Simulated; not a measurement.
# Zr27CO55: results and run times by method

The system is a slab of composition Zr27CO55. A run at the HSE06-D3(BJ) level (83 atoms, 1×1×1 k mesh) needed 23 s, on one NVIDIA H100 GPU and 4 threads of an AMD EPYC 7R13 (Zen 3). Every run below took under a minute.

Cell: 83 atoms, edges of 10.798, 10.798 and 22.847 Å, angles of 90°, 90° and 60°. Single points, computed with an electronic-structure code. Settings: a 1×1×1 k mesh; no spin polarisation. Hardware for each run: one NVIDIA H100 GPU and 4 threads of an AMD EPYC 7R13 (Zen 3).

| Method | Basis | Gap (eV) | Largest force (eV/Å) | Wall time | Notes |
| --- | --- | --- | --- | --- | --- |
| PBE | PAW, 420 eV | 3.59 | 0.619 | 3.6 s | also forces |
| r²SCAN | PAW, 500 eV | 4.05 | 1.176 | 9.2 s | also forces |
| HSE06-D3(BJ) | PAW, 420 eV | 5.20 | – | 23 s |  |

No ratio to PBE is drawn for r²SCAN or HSE06-D3(BJ), since the runs differ in settings. The gap is 1.61 eV wider with HSE06-D3(BJ) than with PBE. The forces show that the atoms are well away from equilibrium.

Times are wall-clock times, each measured once on a shared host, where other jobs can slow it. Other jobs may have used the GPU too. The program was a development build of December 2026, and later builds may differ in speed. Gaps lie between the cell's highest filled and lowest empty level on the k mesh. Results belong to these settings; their convergence is not shown here.
